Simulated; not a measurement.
What PBE and CCSD(T) cost for Li2O

Li2O has 3 atoms, and is taken here as neutral and with spin multiplicity 1. A run at the CCSD(T)/def2-TZVPPD level (84 basis functions) finished in 2.0 s, on 4 threads of an Intel Xeon at 2.5 GHz, building on an earlier run. Every run below took under ten seconds.

Neighbour distances: Li–O 1.66 Å, Li–Li 2.97 Å. Single points, computed with an electronic-structure code. Each one ran with 4 threads of an Intel Xeon at 2.5 GHz.

Method     Basis                       Energy (hartree)  Correlation energy (hartree)  HOMO–LUMO gap (eV)  Wall time  Notes
PBE-D4     def2-TZVPD (74 functions)   −90.20881         –                             1.93                0.76 s     no search from other starts; started from an earlier run
r²SCAN-D4  def2-TZVPD (74 functions)   −90.28017         –                             2.52                1.4 s      no search from other starts; started from an earlier run
PBE0-D4    def2-TZVPD (74 functions)   −90.20449         –                             3.57                0.81 s
CCSD(T)    def2-TZVPPD (84 functions)  −90.17058         −0.36804                      –                   2.0 s      1 frozen orbital; no search from other starts; started from an earlier run

No ratio to PBE-D4/def2-TZVPD is drawn for r²SCAN-D4/def2-TZVPD, PBE0-D4/def2-TZVPD or CCSD(T)/def2-TZVPPD, because of different settings or a start from an earlier run.

The CCSD(T)/def2-TZVPPD run was launched with:
    dft run in.yaml --threads 4 --pin off --events-out ev --progress --plain --max-ram 3916MiB

Times are wall-clock times, each measured once on a host shared with other jobs, which makes it rough. The times of the program are those of a development build of December 2026. Unless noted, its times include a search for a lower state from other starts. Results belong to these settings; their convergence is not shown here.
